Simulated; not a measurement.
# How long does PBE0 take for C3H13NSiZr?

C3H13NSiZr has 19 atoms, and is taken here with a charge of +1 and with spin multiplicity 2. A run at the PBE0-D4/def2-TZVP level (279 basis functions) finished in 19 s, on 4 threads of an Intel Xeon 6975P-C (Granite Rapids). Every run below took under a minute.

Neighbour distances include: Zr–Si 3.28 Å, Zr–N 2.05 Å, Zr–C 2.23 Å, Si–N 1.76 Å. Single points, computed with an electronic-structure code. Settings: def2-TZVP (279 functions); unrestricted; no search from other starts; core potential. Hardware for each run: 4 threads of an Intel Xeon 6975P-C (Granite Rapids).
- PBE-D4 (started from an earlier run): 5.5 s; energy −512.88362 hartree
- r²SCAN-D4 (started from an earlier run): 18 s; energy −513.14564 hartree
- PBE0-D4: 19 s; energy −512.89599 hartree

No ratio to PBE-D4 is drawn for r²SCAN-D4 or PBE0-D4, because of different settings or a start from an earlier run.

The PBE0-D4 run was launched with `dft run in.yaml --threads 4 --pin off --events-out ev --progress --plain --max-ram 4787MiB`.

Times are wall-clock times, each measured once on a shared host, where other jobs can slow it. The program was a development build of December 2026, and later builds may differ in speed. The results hold for the settings shown, and need not be converged.
